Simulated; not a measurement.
# The cost of calculations on CH6AlClSi

CH6AlClSi has 10 atoms, and is taken here as neutral and with spin multiplicity 1. A run at the r²SCAN-D4/def2-SVP level (98 basis functions) finished in 5.1 s, on 2 threads of an AMD EPYC (Zen 3). Every run below took under ten seconds.

Neighbour distances include: Al–Cl 2.03 Å, Si–C 1.75 Å, Si–H 1.46 to 1.51 Å, Al–H 1.54 to 1.55 Å. No bond of normal length joins CH4Si and AlH2Cl, which come within 2.11 Å. Single points, computed with an electronic-structure code. Each run used 2 threads of an AMD EPYC (Zen 3).

| Method | Basis | Energy (hartree) | Wall time | Notes |
| --- | --- | --- | --- | --- |
| r²SCAN-D4 | def2-SVP (98 functions) | −1033.36117 | 5.1 s | no search from other starts |
| HF | STO-3G (38 functions) | −1020.04496 | 1.2 s |  |

No ratio is drawn from the two times, since the runs differ in settings.

The r²SCAN-D4/def2-SVP run was launched with `dft run input.yaml --threads 2 --pin off --max-ram 4350MiB --events-out events.jsonl --progress --plain --runs-dir runs`.

Times are wall-clock times, each measured once on a shared host, where other jobs can slow it. The program was a development build of December 2026, and later builds may differ in speed. Unless noted, its times include a search for a lower state from other starts. The results hold for the settings shown, and need not be converged.
